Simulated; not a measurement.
# How long does HSE06 take for CaMgTe2?

The system is a crystal of composition CaMgTe2. A run at the HSE06 level (4 atoms, 6×6×2 k mesh) finished in 82 s, on 4 threads of an Arm Neoverse N1. Every run below took under five minutes.

Cell: 4 atoms, space group P3m1, edges of 4.774, 4.774 and 7.883 Å, angles of 90°, 90° and 120°, 38.89 Å³ per atom. Single points with forces and stress, run with an electronic-structure code. Settings: plane waves to 420 eV with PAW; a 6×6×2 k mesh; no spin polarisation. Each one ran with 4 threads of an Arm Neoverse N1.

| Method | Gap (eV) | Pressure (GPa) | Largest force (eV/Å) | Wall time | Notes |
| --- | --- | --- | --- | --- | --- |
| PBE | 2.30 | 0.5 | 0.028 | 2.9 s |  |
| HSE06 | 3.10 | 0.1 | 0.027 | 82 s | also fields on a grid |

No cost ratio is given, since the runs differ in settings. From PBE to HSE06 the gap goes from 2.30 to 3.10 eV.

The HSE06 run was launched with `dft run input.yaml --threads 4 --pin off --max-ram 3686MiB --backend cpu --events-out ev --progress --plain --runs-dir out`.

Each time is the wall time of a single run on a shared host, where other jobs can slow it. The program was a development build of December 2026, and later builds may differ in speed. Gaps are read on the k mesh, which can miss the band edges. The results hold for the settings shown, and need not be converged.
